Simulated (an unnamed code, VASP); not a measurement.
# How long does r²SCAN take for NaTi2N3?

The system is a crystal of composition NaTi2N3. A relaxation of cell and atoms at the r²SCAN+rVV10 level (6 atoms, 12×12×4 k mesh) finished in 45 s in the unnamed code, on 2 threads of an AMD EPYC 7R43 (Zen 3).

Starting cell: 6 atoms, space group P-3m1, edges of 3.008, 3.008 and 8.001 Å, angles of 90°, 90° and 120°, 10.45 Å³ per atom. Relaxation of cell and atoms, computed with the unnamed code. Settings: plane waves to 500 eV with PAW; a 12×12×4 k mesh; no spin polarisation. r²SCAN+rVV10 took 45 s on 2 threads of an AMD EPYC 7R43 (Zen 3). Result: relaxed volume 10.51 Å³/atom, gap 1.38 eV.

The cell is the same as at the start above. Single point with forces, stress and fields on a grid, computed with VASP 6.6.1. Settings: plane waves to 520 eV with PAW (N, Na_pv, Ti_sv); a 9×9×4 k mesh; no spin polarisation; PBEsol. Result: gap 1.09 eV, pressure 0.4 GPa, largest force 0.030 eV/Å.

A busy host probably lengthened the run of PBEsol.

The r²SCAN+rVV10 run was launched with `dft run input.yaml --threads 2 --pin off --max-ram 2211MiB --backend cpu --events-out ev --progress --plain --runs-dir out`.

Times are wall-clock times, each measured once on a host shared with other jobs, which makes it rough. The times of the unnamed code are those of a development build of December 2026. Gaps are read on the k mesh, which can miss the band edges. Results belong to these settings; their convergence is not shown here.
